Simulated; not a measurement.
Timings for MnIn2: PBEsol and r²SCAN

The system is a crystal of composition MnIn2. A relaxation of cell and atoms at the r²SCAN level (6 atoms, 6×6×2 k mesh) finished in 6.2 min, on 1 thread of an Arm Neoverse V1. Every run below took under ten minutes.

Starting cell: 6 atoms, space group P6_3/mmc, edges of 3.500, 3.500 and 9.003 Å, angles of 90°, 90° and 120°, 15.92 Å³ per atom. Relaxation of cell and atoms, run with an electronic-structure code. Further output: populations. Settings: plane waves to 500 eV with PAW; a 6×6×2 k mesh; spin-polarised. r²SCAN took 6.2 min on 1 thread of an Arm Neoverse V1. Result: relaxed volume 24.04 Å³/atom, no gap, net moment 7.70 μB.

Starting cell: 6 atoms, space group P6_3/mmc, edges of 3.149, 3.149 and 13.715 Å, angles of 90°, 90° and 120°, 19.63 Å³ per atom. Relaxation of cell and atoms, run with an electronic-structure code. Further output: populations. Settings: plane waves to 420 eV with PAW; a 12×12×4 k mesh; spin-polarised. PBEsol took 4.0 min on 1 thread of an Arm Neoverse V1. Result: relaxed volume 19.95 Å³/atom, no gap, net moment 6.73 μB.

The r²SCAN run was launched with:
    dft run input.yaml --threads 1 --pin off --max-ram 2560MiB --backend cpu --events-out ev --progress --plain --runs-dir out

Each time is the wall time of a single run on a host shared with other jobs, which makes it rough. The times of the program are those of a development build of December 2026. With spin, its times can include a search for a lower state. Some runs may not have reached the lowest state. The results hold for the settings shown, and need not be converged.
